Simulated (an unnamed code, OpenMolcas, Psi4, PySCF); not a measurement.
# What PBE and CCSD(T) cost for NHO2

NHO2 (SMILES O=NO) has 4 atoms, and is taken here as neutral and with spin multiplicity 3, which need not be its ground state. A run at the CCSD(T)/def2-TZVP level (99 basis functions) finished in 73 s in the unnamed code, on 1 thread of an Arm Neoverse V1.

Neighbour distances: N–O 1.16 to 1.40 Å, O–H 0.97 Å. Single points, run with the unnamed code. Settings: unrestricted.

| Method | Basis | Energy (hartree) | Correlation energy (hartree) | Wall time | Hardware | Notes |
| --- | --- | --- | --- | --- | --- | --- |
| BLYP | def2-TZVP (99 functions) | −205.68710 | – | 5.1 s | 1 thread, Arm Neoverse V1 |  |
| PBE | def2-TZVP (99 functions) | −205.50290 | – | 5.1 s | 1 thread, Arm Neoverse V1 |  |
| r²SCAN | def2-TZVP (99 functions) | −205.61060 | – | 9.9 s | 1 thread, Arm Neoverse V1 |  |
| HF | def2-TZVP (99 functions) | −204.67681 | – | 3.3 s | 1 thread, Arm Neoverse V1 |  |
| B3LYP | def2-TZVP (99 functions) | −205.70552 | – | 7.5 s | 1 thread, Arm Neoverse V1 |  |
| PBE0 | def2-TZVP (99 functions) | −205.48948 | – | 7.2 s | 1 thread, Arm Neoverse V1 |  |
| ωB97M-V | def2-TZVP (99 functions) | −205.64534 | – | 49 s | 1 thread, Arm Neoverse V1 |  |
| PBE-QIDH | def2-TZVP (99 functions) | −205.44412 | – | 10 s | 1 thread, Arm Neoverse V1 | 3 frozen orbitals |
| MP2 | def2-TZVP (99 functions) | −205.28815 | −0.61135 | 3.6 s | 1 thread, Arm Neoverse V1 | 3 frozen orbitals |
| RPA@PBE | def2-TZVP (99 functions) | −205.60592 | −0.97547 | 11 s | 1 thread, Arm Neoverse V1 | 3 frozen orbitals |
| CCSD(T) | def2-TZVP (99 functions) | −205.33500 | −0.65819 | 73 s | 1 thread, Arm Neoverse V1 | 3 frozen orbitals |
| CCSDT | STO-3G (16 functions) | −202.00988 | −0.14040 | 0.46 s | 1 thread, Intel Xeon 6975P-C (Granite Rapids) | 3 frozen orbitals |
| CCSDT(Q) | STO-3G (16 functions) | −202.01023 | −0.14074 | 0.72 s | 1 thread, Intel Xeon 6975P-C (Granite Rapids) | 3 frozen orbitals |
| CCSDTQ | STO-3G (16 functions) | −202.01030 | −0.14082 | 60 s | 1 thread, Intel Xeon 6975P-C (Granite Rapids) | 3 frozen orbitals |
| full CI | STO-3G (16 functions) | −202.01032 | – | 1.2 s | 1 thread, Intel Xeon 6975P-C (Granite Rapids) | 3 frozen orbitals |

No ratio to PBE/def2-TZVP is drawn for the higher levels, because of different hardware or settings or searches for a lower state. MP2/def2-TZVP gives 93 % of the correlation energy of CCSD(T)/def2-TZVP.

The geometry is the same as above. Single points, computed with Psi4 1.11. Settings: def2-TZVP (99 functions); unrestricted.

| Method | Energy (hartree) | Correlation energy (hartree) | Dipole (D) | Hardware | Notes |
| --- | --- | --- | --- | --- | --- |
| PBE | −205.50290 | – | 2.32 | 1 thread, AMD EPYC 9R45 (Zen 5) | also forces |
| r²SCAN | −205.61060 | – | 2.34 | 1 thread, AMD EPYC 9R45 (Zen 5) |  |
| HF | −204.67681 | – | 2.05 | 1 thread, AMD EPYC 7R43 (Zen 3) |  |
| ωB97M-V | −205.64534 | – | 2.31 | 1 thread, Intel Xeon Platinum 8259CL (Cascade Lake) |  |
| DSD-PBEP86 | −205.38786 | – | – | 1 thread, Intel Xeon Platinum 8259CL (Cascade Lake) | 3 frozen orbitals; density fitting for correlation |
| MP2 | −205.28815 | −0.61135 | – | 1 thread, AMD EPYC 7R43 (Zen 3) | 3 frozen orbitals |
| MP3 | −205.29707 | −0.62026 | – | 1 thread, Intel Xeon Platinum 8259CL (Cascade Lake) | 3 frozen orbitals |
| CCSD | −205.30960 | −0.63279 | – | 1 thread, AMD EPYC 7R43 (Zen 3) | 3 frozen orbitals |

MP2 gives 97 % of the correlation energy of CCSD. The T1 diagnostic reaches 0.047, so coupled cluster is less dependable here than usual.

The geometry is the same as above. Single points, run with PySCF 2.14.0. Settings: def2-TZVP (99 functions); unrestricted. Each run used 1 thread of an Arm Neoverse V2.

| Method | Energy (hartree) | Correlation energy (hartree) | Dipole (D) | Notes |
| --- | --- | --- | --- | --- |
| PBE | −205.50290 | – | 2.32 |  |
| r²SCAN | −205.61060 | – | 2.34 |  |
| B3LYP | −205.70552 | – | 2.33 |  |
| B2PLYP | −205.56555 | – | – | 3 frozen orbitals |
| CCSD(T) | −205.33500 | −0.65819 | – | 3 frozen orbitals |

The geometry is the same as above. Single points, computed with OpenMolcas 26.06.

| Method | Basis | Energy (hartree) | Dipole (D) | Hardware | Notes |
| --- | --- | --- | --- | --- | --- |
| PBE | def2-TZVP (99 functions) | −205.50290 | 2.32 | 1 thread, Arm Neoverse V2 | unrestricted |
| r²SCAN | def2-TZVP (99 functions) | −205.61059 | 2.34 | 1 thread, Arm Neoverse V2 | unrestricted |
| HF | def2-TZVP (99 functions) | −204.67681 | 2.05 | 1 thread, Arm Neoverse V2 | unrestricted |
| PBE0 | def2-TZVP (99 functions) | −205.48948 | 2.33 | 1 thread, Arm Neoverse V2 | unrestricted |
| CCSD | STO-3G (16 functions) | −202.00655 | – | 1 thread, Intel Xeon Platinum 8488C (Sapphire Rapids) | 3 frozen orbitals; restricted open-shell |

The CCSD(T)/def2-TZVP (unnamed code) run was launched with `dft run molecule.yaml --threads 1 --pin off --max-ram 3480MiB --events-out events.jsonl --progress --plain --runs-dir runs`.

Each time is the wall time of a single run on a shared host, where other jobs can slow it. The unnamed code was a development build of December 2026, and later builds may differ in speed. Unless noted, its times include a search for a lower state from other starts. The results hold for the settings shown, and need not be converged.
